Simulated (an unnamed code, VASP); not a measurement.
# What PBE and HSE06 cost for TaRu

The system is a crystal of composition TaRu. A relaxation of cell and atoms at the HSE06 level (2 atoms, 4×4×4 k mesh) took 34 s in the unnamed code, on one NVIDIA H100 GPU and 2 threads of an AMD EPYC 7R13 (Zen 3).

Starting cell: 2 atoms, space group Pm-3m, edges of 3.187 Å, angles of 90°, 16.19 Å³ per atom. Relaxations of cell and atoms, run with the unnamed code. Settings: no spin polarisation.

| Method | Basis | k mesh | Relaxed volume (Å³/atom) | Gap (eV) | Wall time | Hardware | Notes |
| --- | --- | --- | --- | --- | --- | --- | --- |
| BLYP | PAW, 420 eV | 8×8×8 | 16.62 | none | 4.8 s | 2 threads, Arm Neoverse V1 | also fields on a grid |
| PBE-D3(BJ) | PAW, 420 eV | 8×8×8 | 15.59 | none | 4.5 s | 2 threads, Arm Neoverse V1 | also fields on a grid |
| r²SCAN | PAW (an earlier set), 500 eV | 10×10×10 | 15.73 | none | 8.6 s | 2 threads, Intel Xeon Platinum 8488C (Sapphire Rapids) |  |
| HSE06 | PAW, 420 eV | 4×4×4 | 15.52 | none | 34 s | 1 × NVIDIA H100 + 2 threads, AMD EPYC 7R13 (Zen 3) | also fields on a grid |
| PBE0 | PAW, 420 eV | 4×4×4 | 15.53 | none | 35 s | 1 × NVIDIA H100 + 2 threads, AMD EPYC 7R13 (Zen 3) |  |

No ratio to PBE-D3(BJ) is drawn for r²SCAN, HSE06 or PBE0, since the runs differ in hardware and settings.

The cell is the same as at the start above. Single points, computed with VASP 6.6.1. Settings: a 6×6×6 k mesh; no spin polarisation.

| Method | Basis | Gap (eV) | Pressure (GPa) | Hardware | Notes |
| --- | --- | --- | --- | --- | --- |
| PBE | PAW (Ru_pv, Ta_pv), 520 eV | none | −3.0 | 1 MPI rank, Intel Xeon 6975P-C (Granite Rapids) |  |
| r²SCAN | PAW (Ru_pv, Ta_pv), 520 eV | none | −6.9 | 1 MPI rank, Intel Xeon | also fields on a grid |
| HSE06 | PAW (Ru_pv, Ta_pv), 400 eV | none | −10.9 | 1 MPI rank, Intel Xeon Platinum 8375C (Ice Lake) |  |

r²SCAN and HSE06 include a first step with PBE.

Each step of the HSE06 (VASP) run was launched with `mpirun -np 1 vasp_std > vasp.out`.

Each time is the wall time of a single run on a host shared with other jobs, which makes it rough. Other jobs may have used the GPU too. The unnamed code was a development build of December 2026, and later builds may differ in speed. The 4×4×4 mesh is coarse, and a denser one would cost more. The results hold for the settings shown, and need not be converged.
